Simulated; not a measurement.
# C2H4FLi at 2 levels of theory: results, times and hardware

C2H4FLi (SMILES C[CH+][Li-][F]) has 8 atoms, and is taken here as neutral and with spin multiplicity 1. A run at the r²SCAN-D4/def2-SVP level (71 basis functions) needed 3.3 s, on 1 thread of an Arm Neoverse N1. Every run below took under ten seconds.

Neighbour distances: C–C 1.44 Å, Li–F 1.55 Å, Li–C 2.10 Å, C–H 1.09 to 1.11 Å. Single points, computed with an electronic-structure code. Each one ran with 1 thread of an Arm Neoverse N1.
- r²SCAN-D4 (def2-SVP, 71 functions; no search from other starts): 3.3 s; energy −185.66306 hartree
- HF (STO-3G, 24 functions): 0.31 s; energy −182.40316 hartree

No ratio is drawn from the two times, since the runs differ in settings.

The r²SCAN-D4/def2-SVP run was launched with `dft run input.yaml --threads 1 --pin off --max-ram 2610MiB --events-out events.jsonl --progress --plain --runs-dir runs`.

Each time is the wall time of a single run on a shared host, where other jobs can slow it. The times of the program are those of a development build of December 2026. Unless noted, its times include a search for a lower state from other starts. The results hold for the settings shown, and need not be converged.
